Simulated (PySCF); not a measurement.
# The cost of calculations on C8H6FN

C8H6FN (SMILES Fc1ccc2ccccn12) has 16 atoms, and is taken here as neutral and with spin multiplicity 1. A TDDFT calculation at the PBE0/def2-SVPD level (251 basis functions) finished in 49 s in PySCF, on 1 thread of an Intel Xeon Platinum 8488C (Sapphire Rapids). Every run below took under five minutes.

Neighbour distances: C–F 1.34 Å, C–N 1.35 to 1.40 Å, C–C 1.36 to 1.42 Å, C–H 1.07 to 1.08 Å. TDDFT calculations with polarisability, run with PySCF 2.14.0 (with in-house routines). Settings: def2-SVPD (251 functions); density fitting.
- LC-ωPBE (3 singlets and 5 triplets; Tamm–Dancoff): 61 s on 1 thread of an Arm Neoverse V2; lowest singlet excitation 4.32 eV, HOMO–LUMO gap 8.97 eV
- PBE0 (6 singlets and 2 triplets): 49 s on 1 thread of an Intel Xeon Platinum 8488C (Sapphire Rapids); lowest singlet excitation 3.70 eV, HOMO–LUMO gap 4.62 eV

No ratio is drawn from the two times, since the runs differ in hardware and settings.

Each time is the wall time of a single run on a host shared with other jobs, which makes it rough. The results hold for the settings shown, and need not be converged.
